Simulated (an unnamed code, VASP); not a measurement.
The cost of calculations on BN

The system is a periodic cell of composition BN. A run at the HSE06 level (64 atoms, 1×1×1 k mesh) needed 11 min in VASP, with 1 MPI rank on an Intel Xeon Platinum 8259CL (Cascade Lake).

Cell: 64 atoms, space group F-43m, edges of 7.212 Å, angles of 90°, 5.86 Å³ per atom. Single points with fields on a grid, computed with VASP 6.6.1. Settings: plane waves to 520 eV with PAW (B, N); no spin polarisation.

Method  k mesh         Gap (eV)  Pressure (GPa)  Wall time  Hardware                                               Notes
PBEsol  1×1×1 shifted  5.83      0.6             3.9 min    1 MPI rank, AMD EPYC 9R45 (Zen 5)                      symmetry off
r²SCAN  1×1×1          4.96      3.5             7.3 min    1 MPI rank, Intel Xeon 6975P-C (Granite Rapids)
HSE06   1×1×1          5.84      −2.2            11 min     1 MPI rank, Intel Xeon Platinum 8259CL (Cascade Lake)  PRECFOCK = Fast

No ratio to PBEsol is drawn for r²SCAN or HSE06, since the runs differ in hardware and settings. The times of r²SCAN and HSE06 include a first step with PBE, which took 2.0 min and 1.8 min.

The cell is the same as above. Single points with forces, populations and analysis of states, run with the unnamed code. Settings: plane waves to 420 eV with PAW; a 1×1×1 shifted k mesh; no spin polarisation; symmetry off. Hardware for each run: one NVIDIA H100 GPU and 2 threads of an AMD EPYC 7R13 (Zen 3).

Method  Gap (eV)  Largest force (eV/Å)
PBE     6.00      0.082
PBE0    8.22      0.082

From PBE to PBE0 the gap goes from 6.00 to 8.22 eV.

The starting cell is the same as above. Relaxation of the atoms, computed with the unnamed code. Further output: populations and analysis of states. Settings: plane waves to 420 eV with PAW; a 1×1×1 shifted k mesh; no spin polarisation; symmetry off. HSE06 result: gap 7.45 eV.

Each step of the HSE06 (VASP) run was launched with:
    mpirun -np 1 vasp_gam > vasp.out

Times are wall-clock times, each measured once on a host shared with other jobs, which makes it rough. The unnamed code was a development build of December 2026. Gaps are read on the k mesh, which can miss the band edges. The 1×1×1 mesh is coarse, and a denser one would cost more. The results hold for the settings shown, and need not be converged.
